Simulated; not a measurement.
# What PBE and HSE06 cost for NaYO2

The system is a crystal of composition NaYO2. A run at the HSE06 level (4 atoms, 4×4×4 k mesh) needed 7.8 s, on 4 threads of an Intel Xeon 6975P-C (Granite Rapids).

Cell: 4 atoms, space group R-3m, edges of 5.837 Å, angles of 33.9°, 13.78 Å³ per atom. Single points with forces and stress, computed with an electronic-structure code. Settings: plane waves to 420 eV with PAW; no spin polarisation. Hardware for each run: 4 threads of an Intel Xeon 6975P-C (Granite Rapids).

| Method | k mesh | Gap (eV) | Pressure (GPa) | Largest force (eV/Å) | Wall time |
| --- | --- | --- | --- | --- | --- |
| PBE | 6×6×6 | 4.46 | 2.4 | 0.044 | 0.53 s |
| HSE06 | 4×4×4 | 6.03 | −0.5 | 0.145 | 7.8 s |

No ratio is drawn from the two times, since the runs differ in settings.

The HSE06 run was launched with `dft run input.yaml --threads 4 --pin off --max-ram 3686MiB --backend cpu --events-out ev --progress --plain --runs-dir out`.

Each time is the wall time of a single run on a shared host, where other jobs can slow it. The times of the program are those of a development build of December 2026. Gaps are read on the k mesh, which can miss the band edges. Results belong to these settings; their convergence is not shown here.
